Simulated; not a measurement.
# How long does CCSD(T) take for AlN2H?

AlN2H has 4 atoms, and is taken here with a charge of +1 and with spin multiplicity 4, which need not be its ground state. A run at the CCSD(T)/def2-QZVPP level (214 basis functions) finished in 62 s, on 4 threads of an Arm Neoverse V2. Every run below took under five minutes.

Neighbour distances: Al–N 1.88 Å, N–N 1.30 Å, N–H 1.03 Å. Single points, run with an electronic-structure code.

| Method | Basis | Energy (hartree) | Correlation energy (hartree) | Wall time | Hardware | Notes |
| --- | --- | --- | --- | --- | --- | --- |
| PBE | cc-pVDZ (51 functions) | −351.85306 | – | 6.0 s | 1 thread, Intel Xeon at 2.5 GHz | unrestricted |
| r²SCAN | cc-pVDZ (51 functions) | −352.03272 | – | 9.0 s | 1 thread, Intel Xeon at 2.5 GHz | unrestricted |
| HF | cc-pVDZ (51 functions) | −351.05236 | – | 9.1 s | 1 thread, Intel Xeon at 2.5 GHz | unrestricted |
| B3LYP | cc-pVDZ (51 functions) | −352.12568 | – | 3.7 s | 1 thread, Intel Xeon at 2.5 GHz | unrestricted |
| HSE06 | cc-pVDZ (51 functions) | −351.86186 | – | 4.4 s | 1 thread, Intel Xeon at 2.5 GHz | unrestricted |
| ωB97M-V | cc-pVDZ (51 functions) | −352.05519 | – | 13 s | 1 thread, Intel Xeon at 2.5 GHz | unrestricted |
| B2PLYP | cc-pVDZ (51 functions) | −351.88793 | – | 7.0 s | 1 thread, Intel Xeon at 2.5 GHz | 7 frozen orbitals; unrestricted |
| MP2 | 6-31G (33 functions) | −351.16265 | −0.18487 | 3.8 s | 1 thread, Intel Xeon at 2.5 GHz | 7 frozen orbitals; unrestricted |
| RPA@PBE | cc-pVDZ (51 functions) | −351.53564 | −0.52496 | 8.5 s | 1 thread, Intel Xeon at 2.5 GHz | 7 frozen orbitals; unrestricted |
| SC-NEVPT2(3,5) | 6-31G (33 functions) | −351.15396 | – | 7.0 s | 1 thread, Intel Xeon at 2.5 GHz | frozen core; restricted open-shell |
| CCSD | cc-pVDZ (51 functions) | −351.38184 | −0.32947 | 44 s | 1 thread, Intel Xeon at 2.5 GHz | no frozen orbitals; unrestricted |
| CCSD(T) | cc-pVDZ (51 functions) | −351.38459 | −0.33223 | 34 s | 1 thread, Intel Xeon at 2.5 GHz | 7 frozen orbitals; unrestricted |
| CCSD(T) | def2-TZVPP (118 functions) | −351.49854 | −0.40633 | 19 s | 1 × NVIDIA H100 + 2 threads, AMD EPYC 7R13 (Zen 3) | 7 frozen orbitals; unrestricted |
| CCSD(T) | def2-QZVPP (214 functions) | −351.53575 | −0.43196 | 62 s | 4 threads, Arm Neoverse V2 | 7 frozen orbitals; unrestricted |
| CCSDT(Q) | cc-pVDZ (51 functions) | −351.38753 | −0.33516 | 2.7 min | 1 thread, Intel Xeon at 2.5 GHz | 7 frozen orbitals; unrestricted |

No ratio to PBE/cc-pVDZ is drawn for the higher levels, because of different hardware or settings or searches for a lower state. CCSDT(Q)/cc-pVDZ lies 2.94 millihartree below CCSD(T)/cc-pVDZ. A busy host probably lengthened the run of HF/cc-pVDZ.

The CCSD(T)/def2-QZVPP run was launched with `dft run in.yaml --threads 4 --pin off --events-out ev --progress --plain --max-ram 9574MiB`.

Each time is the wall time of a single run on a shared host, where other jobs can slow it. Other jobs may have used the GPU too. The times of the program are those of a development build of December 2026. Unless noted, its times include a search for a lower state from other starts. The results hold for the settings shown, and need not be converged.
